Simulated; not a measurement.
# What LDA and CCSD(T) cost for CH7AlBN

CH7AlBN (SMILES CN[BH][AlH2]) has 11 atoms, and is taken here as neutral and with spin multiplicity 1. A run at the CCSD(T)/def2-TZVPP level (233 basis functions) took 8.4 min, on 2 threads of an Arm Neoverse V1. Every run below took under ten minutes.

Neighbour distances include: Al–B 2.13 Å, C–N 1.45 Å, B–N 1.39 Å, Al–H 1.60 Å. Single points, computed with an electronic-structure code. Each run used 2 threads of an Arm Neoverse V1.

| Method | Basis | Energy (hartree) | Correlation energy (hartree) | HOMO–LUMO gap (eV) | Dipole (D) | Wall time | Notes |
| --- | --- | --- | --- | --- | --- | --- | --- |
| LDA | def2-TZVPP (233 functions) | −362.19055 | – | 2.98 | – | 1.8 s |  |
| BLYP-D4 | def2-TZVPP (233 functions) | −364.35200 | – | 3.15 | – | 3.0 s |  |
| B97M-V | def2-TZVPP (233 functions) | −364.34256 | – | 3.46 | – | 15 s |  |
| r²SCAN-D4 | def2-TZVPP (233 functions) | −364.28888 | – | 3.57 | 2.85 | 7.5 s | also forces |
| HSE06-D4 | def2-TZVPP (233 functions) | −364.11648 | – | 4.29 | – | 4.4 s |  |
| PBE0-D4 | def2-TZVPP (233 functions) | −364.13075 | – | 5.06 | – | 4.0 s |  |
| r²SCAN0-D4 | def2-TZVPP (233 functions) | −364.27423 | – | 5.32 | – | 7.5 s |  |
| B2PLYP | def2-TZVPP (233 functions) | −364.16510 | – | – | – | 7.5 s | 8 frozen orbitals |
| MP2 | def2-QZVPP (451 functions) | −363.66888 | −0.61043 | – | – | 40 s | 8 frozen orbitals |
| RPA@PBE | def2-TZVPP (233 functions) | −364.01567 | −1.01455 | – | – | 8.0 s | 8 frozen orbitals |
| CCSD(T) | def2-TZVPP (233 functions) | −363.68955 | −0.64412 | – | – | 8.4 min | 8 frozen orbitals |

At the same numerical settings on the same kind of machine, B2PLYP/def2-TZVPP took about 4.3 times as long as LDA/def2-TZVPP, RPA@PBE/def2-TZVPP about 4.6 times and CCSD(T)/def2-TZVPP about 290 times. No ratio to LDA/def2-TZVPP is drawn for r²SCAN-D4/def2-TZVPP or MP2/def2-QZVPP, since the runs differ in settings.

The CCSD(T)/def2-TZVPP run was launched with `dft run in.yaml --threads 2 --pin off --events-out ev --progress --plain --max-ram 4352MiB`.

Times are wall-clock times, each measured once on a host shared with other jobs, which makes it rough. The program was a development build of December 2026, and later builds may differ in speed. Unless noted, its times include a search for a lower state from other starts. The results hold for the settings shown, and need not be converged.
